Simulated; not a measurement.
The cost of calculations on ZrH3

ZrH3 has 4 atoms, and is taken here as neutral and with spin multiplicity 2. A run at the CCSDT(Q)/def2-SVP level (46 basis functions) needed 25 s, on 1 thread of an Arm Neoverse V1. Every run below took under a minute.

Neighbour distances: Zr–H 1.86 Å. Single points, run with an electronic-structure code. Settings: unrestricted; core potential.

Method    Basis                      Energy (hartree)  Correlation energy (hartree)  Wall time  Hardware                                            Notes
PBE       def2-SVP (46 functions)    −48.71699         –                             8.5 s      1 thread, Arm Neoverse V1
revPBE    def2-SVP (46 functions)    −48.76173         –                             9.0 s      1 thread, Arm Neoverse V1
B97M-V    def2-SVP (46 functions)    −48.73870         –                             41 s       1 thread, Arm Neoverse V1
r²SCAN    def2-SVP (46 functions)    −48.73650         –                             21 s       1 thread, Arm Neoverse V1
HF        def2-SVP (46 functions)    −48.17913         –                             0.57 s     1 thread, Arm Neoverse V1
B3LYP     def2-SVP (46 functions)    −48.74689         –                             1.9 s      1 thread, Arm Neoverse V1
PBE0      def2-SVP (46 functions)    −48.70014         –                             2.8 s      1 thread, Arm Neoverse V1
ωB97M-V   def2-SVP (46 functions)    −48.61485         –                             21 s       1 thread, Arm Neoverse V1
B2PLYP    def2-SVP (46 functions)    −48.54771         –                             2.4 s      1 thread, Arm Neoverse V1                           4 frozen orbitals
MP2       def2-mTZVP (42 functions)  −48.37570         −0.19923                      0.72 s     1 thread, Arm Neoverse V1                           no frozen orbitals; no search from other starts
RPA@PBE   def2-SVP (46 functions)    −48.37376         −0.21993                      12 s       1 thread, Arm Neoverse V1                           4 frozen orbitals
CCSD(T)   def2-SVP (46 functions)    −48.29020         −0.11107                      5.0 s      1 thread, Arm Neoverse V1                           4 frozen orbitals
CCSD(T)   def2-TZVPP (98 functions)  −48.32962         −0.13325                      9.0 s      1 × NVIDIA H100 + 2 threads, AMD EPYC 7R13 (Zen 3)  4 frozen orbitals
CCSDT(Q)  def2-SVP (46 functions)    −48.29091         −0.11178                      25 s       1 thread, Arm Neoverse V1                           4 frozen orbitals

No ratio to PBE/def2-SVP is drawn for the higher levels, because of different hardware or settings or searches for a lower state. CCSDT(Q)/def2-SVP lies 0.71 millihartree below CCSD(T)/def2-SVP.

The CCSDT(Q)/def2-SVP run was launched with:
    dft run in.yaml --threads 1 --pin off --events-out ev --progress --plain --max-ram 2393MiB

Each time is the wall time of a single run on a shared host, where other jobs can slow it. Other jobs may have used the GPU too. The program was a development build of December 2026, and later builds may differ in speed. Unless noted, its times include a search for a lower state from other starts. The results hold for the settings shown, and need not be converged.
